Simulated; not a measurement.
CH4FOSi at 4 levels of theory: results, times and hardware

CH4FOSi has 8 atoms, and is taken here with a charge of −1 and with spin multiplicity 1. A run at the CCSD(T)/def2-SVPD level (122 basis functions) needed 18 s, on 2 threads of an Intel Xeon at 2.5 GHz (Skylake/Cascade Lake). Every run below took under a minute.

Neighbour distances include: Si–F 1.76 Å, Si–O 1.73 Å, Si–C 1.94 Å, C–O 1.52 Å. Single points, run with an electronic-structure code. Hardware for each run: 2 threads of an Intel Xeon at 2.5 GHz (Skylake/Cascade Lake).

Method   Basis                        Energy (hartree)  Correlation energy (hartree)  HOMO–LUMO gap (eV)  Wall time  Notes
PBE0     def2-TZVPD (196 functions)   −504.90353        –                             5.34                13 s       also forces
MP2      def2-TZVPPD (233 functions)  −504.39785        −0.82177                      –                   8.7 s      8 frozen orbitals
CCSD(T)  def2-SVPD (122 functions)    −503.93849        −0.72052                      –                   18 s       8 frozen orbitals

No ratio to PBE0/def2-TZVPD is drawn for MP2/def2-TZVPPD or CCSD(T)/def2-SVPD, since the runs differ in settings.

Another geometry was used too. Neighbour distances include: Si–F 1.71 Å, Si–O 1.64 Å, Si–C 1.91 Å, C–O 1.48 Å. Single point, computed with an electronic-structure code. Settings: def2-SVPD (122 functions); no search from other starts. r²SCAN-D4 took 3.6 s on 2 threads of an Intel Xeon at 2.5 GHz (Skylake/Cascade Lake). Result: energy −504.76790 hartree.

The CCSD(T)/def2-SVPD run was launched with:
    dft run input.yaml --threads 2 --pin off --max-ram 4350MiB --events-out events.jsonl --progress --plain --runs-dir runs

Times are wall-clock times, each measured once on a shared host, where other jobs can slow it. The times of the program are those of a development build of December 2026. Unless noted, its times include a search for a lower state from other starts. The results hold for the settings shown, and need not be converged.
